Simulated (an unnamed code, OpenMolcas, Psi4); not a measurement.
# What PBE and CCSD(T) cost for BaS

BaS (SMILES [S][Ba]) has 2 atoms, and is taken here as neutral and with spin multiplicity 1. A run at the CCSD(T)/def2-QZVPP level (130 basis functions) finished in 7.2 s in the unnamed code, on 1 thread of an Arm Neoverse V2.

Neighbour distances: Ba–S 2.51 Å. Single points, computed with the unnamed code. Settings: core potential.

| Method | Basis | Energy (hartree) | Correlation energy (hartree) | HOMO–LUMO gap (eV) | Wall time | Hardware | Notes |
| --- | --- | --- | --- | --- | --- | --- | --- |
| PBE | def2-TZVP (77 functions) | −423.57870 | – | 1.58 | 4.2 s | 1 thread, Arm Neoverse V2 |  |
| SVWN5 | def2-TZVP (77 functions) | −422.29686 | – | 1.64 | 2.3 s | 1 thread, Arm Neoverse V2 |  |
| r²SCAN | def2-TZVP (77 functions) | −423.71100 | – | 2.16 | 8.4 s | 1 thread, Arm Neoverse V2 |  |
| HF | def2-TZVP (77 functions) | −422.68117 | – | 6.24 | 1.4 s | 1 thread, Arm Neoverse V2 |  |
| B3LYP | def2-TZVP (77 functions) | −423.75396 | – | 2.50 | 5.4 s | 1 thread, Arm Neoverse V2 |  |
| HSE06 | def2-TZVP (77 functions) | −423.57782 | – | 2.25 | 4.8 s | 1 thread, Arm Neoverse V2 |  |
| ωB97M-V | def2-TZVP (77 functions) | −423.62597 | – | 5.49 | 61 s | 1 thread, Arm Neoverse V2 |  |
| B2PLYP | def2-TZVP (77 functions) | −423.50816 | – | – | 6.9 s | 1 thread, Arm Neoverse V2 | 5 frozen orbitals |
| MP2 | def2-TZVP (77 functions) | −423.02343 | −0.34226 | – | 1.0 s | 1 thread, Arm Neoverse V2 | 5 frozen orbitals |
| RPA@PBE | def2-TZVP (77 functions) | −423.21567 | −0.55745 | – | 6.9 s | 1 thread, Arm Neoverse V2 | 5 frozen orbitals |
| FIC-NEVPT4(SD)(8,6) | def2-mTZVP (55 functions) | −422.92983 | – | – | 2.4 s | 1 thread, Arm Neoverse V1 |  |
| CCSD(T) | def2-TZVP (77 functions) | −423.06343 | −0.38225 | – | 3.3 s | 1 thread, Arm Neoverse V2 | 5 frozen orbitals |
| CCSD(T) | def2-QZVPP (130 functions) | −423.13897 | −0.44285 | – | 7.2 s | 1 thread, Arm Neoverse V2 | 5 frozen orbitals |

With matching settings and hardware, B2PLYP/def2-TZVP took about 1.6 times as long as PBE/def2-TZVP, MP2/def2-TZVP about 0.24 times and RPA@PBE/def2-TZVP about 1.6 times. A ratio under one can come from fewer iterations or a quieter host. No ratio to PBE/def2-TZVP is drawn for FIC-NEVPT4(SD)(8,6)/def2-mTZVP, CCSD(T)/def2-TZVP or CCSD(T)/def2-QZVPP, since the runs differ in hardware or settings. MP2/def2-TZVP gives 90 % of the correlation energy of CCSD(T)/def2-TZVP.

The geometry is the same as above. Single points, computed with Psi4 1.11. Settings: def2-TZVP (77 functions); core potential.

| Method | Energy (hartree) | Correlation energy (hartree) | HOMO–LUMO gap (eV) | Dipole (D) | Notes |
| --- | --- | --- | --- | --- | --- |
| PBE | −423.57870 | – | 1.58 | 9.53 |  |
| r²SCAN | −423.71108 | – | 2.16 | 10.33 | also forces |
| HF | −422.68117 | – | 6.24 | 12.82 |  |
| ωB97X-V | −423.64047 | – | 6.04 | 11.96 |  |
| DSD-PBEP86 | −423.30618 | – | – | – | 5 frozen orbitals |
| MP2 | −423.02343 | −0.34226 | – | – | 5 frozen orbitals |
| MP3 | −423.04529 | −0.36411 | – | – | 5 frozen orbitals |
| CCSD(T) | −423.06343 | −0.38225 | – | – | 5 frozen orbitals |

MP2 gives 90 % of the correlation energy of CCSD(T).

The geometry is the same as above. Single points, run with OpenMolcas 26.06. Settings: core potential.

| Method | Basis | Energy (hartree) | Correlation energy (hartree) | HOMO–LUMO gap (eV) | Dipole (D) | Notes |
| --- | --- | --- | --- | --- | --- | --- |
| PBE | def2-TZVP (77 functions) | −423.57870 | – | 1.58 | 9.54 | also forces |
| r²SCAN | def2-TZVP (77 functions) | −423.71092 | – | 2.16 | 10.33 | also forces |
| HF | def2-TZVP (77 functions) | −422.68117 | – | 6.24 | 12.82 | also forces |
| PBE0 | def2-TZVP (77 functions) | −423.58573 | – | 2.94 | 10.63 | also forces |
| B2PLYP | def2-TZVP (77 functions) | −423.50816 | – | – | – | 5 frozen orbitals |
| MP2 | def2-TZVP (77 functions) | −423.02343 | −0.34226 | – | – | 5 frozen orbitals |
| CISD | def2-SV(P) (48 functions) | −422.75380 | −0.23625 | – | – | 5 frozen orbitals |
| CCSD(T) | def2-TZVP (77 functions) | −423.06343 | −0.38225 | – | – | 5 frozen orbitals |

MP2/def2-TZVP gives 90 % of the correlation energy of CCSD(T)/def2-TZVP.

Neighbour distances at the start: Ba–S 2.50 Å. Geometry optimisations, computed with the unnamed code. Settings: def2-TZVPP (82 functions); core potential. Hardware for each run: 2 threads of an Intel Xeon at 2.5 GHz (Skylake/Cascade Lake).

| Method | Energy (hartree) | Dipole (D) | Wall time | Notes |
| --- | --- | --- | --- | --- |
| PBE-D4 | −423.58136 | 9.62 | 23 s |  |
| r²SCAN-D4 | −423.71153 | 10.45 | 33 s |  |
| B3LYP-D4 | −423.75842 | 10.44 | 25 s |  |
| B2PLYP | −423.50905 | – | 66 s | 5 frozen orbitals |

No ratio to PBE-D4 is drawn for r²SCAN-D4, B3LYP-D4 or B2PLYP, because of possibly different numbers of steps.

The CCSD(T)/def2-QZVPP run was launched with `dft run job.yaml --threads 1 --pin off --max-ram 3480MiB --events-out events.jsonl --progress --plain --runs-dir runs`.

Times are wall-clock times, each measured once on a shared host, where other jobs can slow it. The unnamed code was a development build of December 2026, and later builds may differ in speed. Unless noted, its times include a search for a lower state from other starts. The results hold for the settings shown, and need not be converged.
